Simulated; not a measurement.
# Si16Bi at 5 levels of theory: results, times and hardware

Si16Bi has 17 atoms, and is taken here as neutral and with spin multiplicity 2. A run at the RPA@PBE/def2-SVP level (314 basis functions) needed 6.0 s, on one NVIDIA H100 GPU and 2 threads of an AMD EPYC 7R13 (Zen 3), building on an earlier run. Every run below took under ten seconds.

Neighbour distances: Si–Bi 2.68 to 2.82 Å, Si–Si 2.27 to 2.71 Å. Single points, computed with an electronic-structure code. Settings: unrestricted; no search from other starts; core potential; started from an earlier run. Hardware for each run: one NVIDIA H100 GPU and 2 threads of an AMD EPYC 7R13 (Zen 3).

| Method | Basis | Energy (hartree) | Correlation energy (hartree) | Wall time | Notes |
| --- | --- | --- | --- | --- | --- |
| PBE-D4 | def2-SVP (314 functions) | −4843.00458 | – | 3.8 s |  |
| r²SCAN-D4 | def2-TZVP (642 functions) | −4846.49274 | – | 8.5 s | density fitting |
| PBE0-D4 | def2-SVP (314 functions) | −4843.33570 | – | 4.9 s |  |
| MP2 | def2-SVP (314 functions) | −4836.54036 | −1.84143 | 4.0 s | 84 frozen orbitals |
| RPA@PBE | def2-SVP (314 functions) | −4837.24660 | −2.70324 | 6.0 s | 84 frozen orbitals |

No ratio to PBE-D4/def2-SVP is drawn for the higher levels, because of different settings or a start from an earlier run.

The RPA@PBE/def2-SVP run was launched with `dft run in.yaml --threads 2 --pin off --events-out ev --progress --plain --max-ram 22528MiB --backend cuda --devices 0, --max-vram 18GiB`.

Each time is the wall time of a single run on a host shared with other jobs, which makes it rough. Other jobs may have used the GPU too. The times of the program are those of a development build of December 2026. The results hold for the settings shown, and need not be converged.
